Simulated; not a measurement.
# Timings for BSi2H5F: r²SCAN and PBE0

BSi2H5F (SMILES F[SiH+][BH2-][SiH2+]) has 9 atoms, and is taken here with a charge of +1 and with spin multiplicity 3, which need not be its ground state. A run at the PBE0/def2-TZVPD level (208 basis functions) needed 34 s, on 1 thread of an Intel Xeon Platinum 8488C (Sapphire Rapids). Every run below took under a minute.

Neighbour distances: Si–F 1.60 Å, B–Si 1.90 to 1.93 Å, Si–H 1.48 Å, B–H 1.20 to 1.26 Å. Single point, computed with an electronic-structure code. Settings: def2-TZVPD (208 functions); unrestricted. PBE0 took 34 s on 1 thread of an Intel Xeon Platinum 8488C (Sapphire Rapids). Result: energy −705.95984 hartree.

Another geometry was used too. Neighbour distances: Si–F 1.61 Å, B–Si 1.95 to 1.97 Å, Si–H 1.46 to 1.47 Å, B–H 1.19 to 1.20 Å. Single point, run with an electronic-structure code. Settings: def2-SVP (89 functions); unrestricted; no search from other starts. r²SCAN-D4 took 4.5 s on 1 thread of an Intel Xeon Platinum 8488C (Sapphire Rapids). Result: energy −705.85334 hartree.

The PBE0/def2-TZVPD run was launched with `dft run input.yaml --threads 1 --pin off --max-ram 2610MiB --events-out events.jsonl --progress --plain --runs-dir runs`.

Each time is the wall time of a single run on a host shared with other jobs, which makes it rough. The program was a development build of December 2026, and later builds may differ in speed. Unless noted, its times include a search for a lower state from other starts. The results hold for the settings shown, and need not be converged.
